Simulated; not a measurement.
# How long does r²SCAN take for C2H3AlF2?

C2H3AlF2 has 8 atoms, and is taken here as neutral and with spin multiplicity 1. A run at the r²SCAN-D4/def2-SVP level (89 basis functions) needed 1.4 s, on 1 thread of an Intel Xeon 6975P-C (Granite Rapids). Every run below took under ten seconds.

Neighbour distances: Al–C 1.85 Å, C–F 1.36 to 1.39 Å, C–H 1.09 Å. No bond of normal length joins CAlF and CH3F, which come within 2.55 Å. Single points, run with an electronic-structure code. Hardware for each run: 1 thread of an Intel Xeon 6975P-C (Granite Rapids).

| Method | Basis | Energy (hartree) | HOMO–LUMO gap (eV) | Wall time | Notes |
| --- | --- | --- | --- | --- | --- |
| r²SCAN-D4 | def2-SVP (89 functions) | −519.46373 | 0.12 | 1.4 s | no search from other starts |
| HF | STO-3G (32 functions) | −511.39756 | – | 0.40 s |  |

No ratio is drawn from the two times, since the runs differ in settings.

The r²SCAN-D4/def2-SVP run was launched with `dft run input.yaml --threads 1 --pin off --max-ram 2610MiB --events-out events.jsonl --progress --plain --runs-dir runs`.

Times are wall-clock times, each measured once on a shared host, where other jobs can slow it. The times of the program are those of a development build of December 2026. Unless noted, its times include a search for a lower state from other starts. Results belong to these settings; their convergence is not shown here.
